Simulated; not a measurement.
# The cost of calculations on C2P2

C2P2 (SMILES P#CC#P) has 4 atoms, and is taken here as neutral and with spin multiplicity 3, which need not be its ground state. A run at the PBE0/def2-TZVPD level (160 basis functions) needed 39 s, on 1 thread of an Arm Neoverse V1. Every run below took under a minute.

Neighbour distances: C–P 1.56 Å, C–C 1.35 Å. Single point, computed with an electronic-structure code. Settings: def2-TZVPD (160 functions); unrestricted. PBE0 took 39 s on 1 thread of an Arm Neoverse V1. Result: energy −758.44925 hartree.

Another geometry was used too. Neighbour distances: C–P 1.58 Å, C–C 1.31 Å. Single point, computed with an electronic-structure code. Settings: def2-SVP (64 functions); unrestricted; no search from other starts. r²SCAN-D4 took 14 s on 1 thread of an Arm Neoverse V1. Result: energy −758.40137 hartree.

The PBE0/def2-TZVPD run was launched with `dft run input.yaml --threads 1 --pin off --max-ram 2610MiB --events-out events.jsonl --progress --plain --runs-dir runs`.

Times are wall-clock times, each measured once on a host shared with other jobs, which makes it rough. The times of the program are those of a development build of December 2026. Unless noted, its times include a search for a lower state from other starts. Results belong to these settings; their convergence is not shown here.
